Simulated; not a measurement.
# Timings for CH3B2Si: PBE, CCSD(T) and more

CH3B2Si (SMILES BC1=B[SiH]1) has 7 atoms, and is taken here as neutral and with spin multiplicity 2. A run at the CCSD(T)/def2-TZVPP level (177 basis functions) took 1.7 min, on 2 threads of an Arm Neoverse V2. Every run below took under five minutes.

Neighbour distances include: Si–C 1.85 Å, B–Si 1.89 Å, B–C 1.42 to 1.49 Å, Si–H 1.50 Å. Single points, run with an electronic-structure code. Settings: def2-TZVPP (177 functions); unrestricted. Each run used 2 threads of an Arm Neoverse V2.

| Method | Energy (hartree) | Correlation energy (hartree) | Wall time | Notes |
| --- | --- | --- | --- | --- |
| PBE-D4 | −378.69686 | – | 3.3 s |  |
| r²SCAN-D4 | −378.89385 | – | 9.0 s |  |
| B3LYP-D4 | −379.01337 | – | 4.6 s |  |
| PBE0-D4 | −378.73350 | – | 4.8 s |  |
| ωB97M-V | −378.90471 | – | 16 s |  |
| CCSD(T) | −378.29178 | −0.50174 | 1.7 min | 8 frozen orbitals |

No ratio to PBE-D4 is drawn for the higher levels, because of different settings or searches for a lower state.

The CCSD(T) run was launched with `dft run in.yaml --threads 2 --pin off --events-out ev --progress --plain --max-ram 4352MiB`.

Times are wall-clock times, each measured once on a host shared with other jobs, which makes it rough. The times of the program are those of a development build of December 2026. Unless noted, its times include a search for a lower state from other starts. Results belong to these settings; their convergence is not shown here.
